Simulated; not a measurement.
# What r²SCAN and CCSD(T) cost for CH2PSi

CH2PSi (SMILES C1=[P+]=[SiH]1) has 5 atoms, and is taken here with a charge of +1 and with spin multiplicity 1. A run at the CCSD(T)/def2-TZVPP level (143 basis functions) needed 7.5 s, on 1 thread of an Intel Xeon 6975P-C (Granite Rapids). Every run below took under ten seconds.

Neighbour distances include: Si–P 2.13 Å, C–P 1.75 Å, Si–C 1.75 Å, Si–H 1.48 Å. Single points, run with an electronic-structure code. Each one ran with 1 thread of an Intel Xeon 6975P-C (Granite Rapids).

| Method | Basis | Energy (hartree) | Correlation energy (hartree) | HOMO–LUMO gap (eV) | Wall time | Notes |
| --- | --- | --- | --- | --- | --- | --- |
| PBE0 | def2-TZVPD (141 functions) | −669.52415 | – | 5.04 | 2.1 s | also forces |
| CCSD(T) | def2-TZVPP (143 functions) | −668.83137 | −0.43329 | – | 7.5 s | 11 frozen orbitals |

No ratio is drawn from the two times, since the runs differ in settings.

Another geometry was used too. Neighbour distances include: Si–P 2.20 Å, C–P 1.74 Å, Si–C 1.82 Å, Si–H 1.44 Å. Single point, run with an electronic-structure code. Settings: def2-SVP (60 functions); no search from other starts. r²SCAN-D4 took 0.62 s on 1 thread of an Intel Xeon 6975P-C (Granite Rapids). Result: energy −669.47745 hartree, HOMO–LUMO gap 3.22 eV.

The CCSD(T)/def2-TZVPP run was launched with `dft run input.yaml --threads 1 --pin off --max-ram 2610MiB --events-out events.jsonl --progress --plain --runs-dir runs`.

Each time is the wall time of a single run on a shared host, where other jobs can slow it. The program was a development build of December 2026, and later builds may differ in speed. Unless noted, its times include a search for a lower state from other starts. The results hold for the settings shown, and need not be converged.
